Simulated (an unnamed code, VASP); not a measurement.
How long does G₀W₀@PBE take for Cs2O?

The system is a crystal of composition Cs2O. A run at the G₀W₀@PBE level (3 atoms, 4×4×4 k mesh) needed 46 s in the unnamed code, on one NVIDIA H100 GPU and 2 threads of an AMD EPYC 7R13 (Zen 3).

Cell: 3 atoms, space group Fm-3m, edges of 5.085 Å, angles of 60°, 30.99 Å³ per atom. Single points, run with the unnamed code. Settings: a 4×4×4 k mesh; no spin polarisation.

Method      Basis        Gap (eV)  Pressure (GPa)  Wall time  Hardware                                            Notes
PBE         PAW, 420 eV  1.72      0.8             0.61 s     4 threads, Arm Neoverse V1                          also forces, stress and fields on a grid
PBEsol      PAW, 420 eV  1.63      −1.2            0.52 s     4 threads, Arm Neoverse V1                          also forces and stress
r²SCAN      PAW, 500 eV  2.04      0.0             2.2 s      4 threads, Arm Neoverse N1                          also forces, stress and fields on a grid
HSE06       PAW, 420 eV  2.82      0.1             9.9 s      4 threads, Arm Neoverse V1                          also forces and stress
G₀W₀@HSE06  PAW, 420 eV  3.03      –               92 s       1 × NVIDIA H100 + 2 threads, AMD EPYC 7R13 (Zen 3)  509 empty bands; screening to 180 eV; contour deformation
G₀W₀@PBE    PAW, 420 eV  2.53      –               46 s       1 × NVIDIA H100 + 2 threads, AMD EPYC 7R13 (Zen 3)  989 empty bands; screening to 260 eV; contour deformation
G₀W₀@PBE0   PAW, 420 eV  3.31      –               71 s       1 × NVIDIA H100 + 2 threads, AMD EPYC 7R13 (Zen 3)  509 empty bands; screening to 180 eV; contour deformation

No ratio to PBE is drawn for the higher levels, since the runs differ in hardware or settings. The gap is 1.10 eV wider with HSE06 than with PBE. The 3.03 eV of G₀W₀@HSE06 is a quasiparticle gap; its starting point has 2.82 eV.

The starting cell is the same as above. Relaxation of cell and atoms, computed with VASP 6.6.1. Settings: plane waves to 600 eV with PAW (Cs_sv, O); a 4×4×4 k mesh; no spin polarisation. HSE06 result: relaxed volume 31.16 Å³/atom, gap 2.78 eV.

HSE06 includes a first relaxation with PBE.

Each step of the HSE06 (VASP) run was launched with:
    mpirun -np 1 vasp_std > vasp.out

Times are wall-clock times, each measured once on a host shared with other jobs, which makes it rough. Other jobs may have used the GPU too. The unnamed code was a development build of December 2026, and later builds may differ in speed. Gaps are read on the k mesh, which can miss the band edges. The results hold for the settings shown, and need not be converged.
